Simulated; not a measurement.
C5H11AlO at 3 levels of theory: results, times and hardware

C5H11AlO has 18 atoms, and is taken here as neutral and with spin multiplicity 1. A run at the CCSD(T)/def2-SVP level (157 basis functions) took 1.7 min, on 2 threads of an Intel Xeon at 2.5 GHz (Skylake/Cascade Lake).

Neighbour distances include: Al–O 1.73 Å, Al–C 1.96 to 2.35 Å, C–O 1.40 Å, C–C 1.37 to 1.49 Å. Single points, run with an electronic-structure code. Each one ran with 2 threads of an Intel Xeon at 2.5 GHz (Skylake/Cascade Lake).

Method   Basis                       Energy (hartree)  Correlation energy (hartree)  HOMO–LUMO gap (eV)  Dipole (D)  Wall time  Notes
PBE0     def2-SVPD (235 functions)   −514.13613        –                             6.14                0.72        27 s       also forces
MP2      def2-TZVPP (382 functions)  −513.83789        −1.17394                      –                   –           47 s       11 frozen orbitals
CCSD(T)  def2-SVP (157 functions)    −513.32914        −1.05726                      –                   –           1.7 min    11 frozen orbitals

No ratio to PBE0/def2-SVPD is drawn for MP2/def2-TZVPP or CCSD(T)/def2-SVP, since the runs differ in settings.

The CCSD(T)/def2-SVP run was launched with:
    dft run input.yaml --threads 2 --pin off --max-ram 5220MiB --events-out events.jsonl --progress --plain --runs-dir runs

Each time is the wall time of a single run on a host shared with other jobs, which makes it rough. The program was a development build of December 2026, and later builds may differ in speed. Unless noted, its times include a search for a lower state from other starts. The results hold for the settings shown, and need not be converged.
